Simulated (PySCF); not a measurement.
C4H10O2Si at 2 levels of theory: results, times and hardware

C4H10O2Si (SMILES CC(=O)O[SiH](C)C) has 17 atoms, and is taken here as neutral and with spin multiplicity 1. An NMR calculation at the B3LYP/pcSseg-1 level (176 basis functions) finished in 33 s in PySCF, on 1 thread of an AMD EPYC. Every run below took under a minute.

Neighbour distances include: Si–O 1.73 Å, Si–C 1.86 to 1.87 Å, C–O 1.21 to 1.34 Å, C–C 1.50 Å. NMR calculations, computed with PySCF 2.14.0 (with in-house routines). Settings: pcSseg-1 (176 functions); density fitting. Each one ran with 1 thread of an AMD EPYC.

Method  Mean C shielding (ppm)  Mean H shielding (ppm)  HOMO–LUMO gap (eV)  Wall time  Notes
B3LYP   130.0                   30.09                   7.62                33 s
PBE0    135.4                   29.96                   8.17                45 s       also field gradients and fields on a grid

No ratio is drawn from the two times, since the runs differ in settings.

Each time is the wall time of a single run on a shared host, where other jobs can slow it. The results hold for the settings shown, and need not be converged.
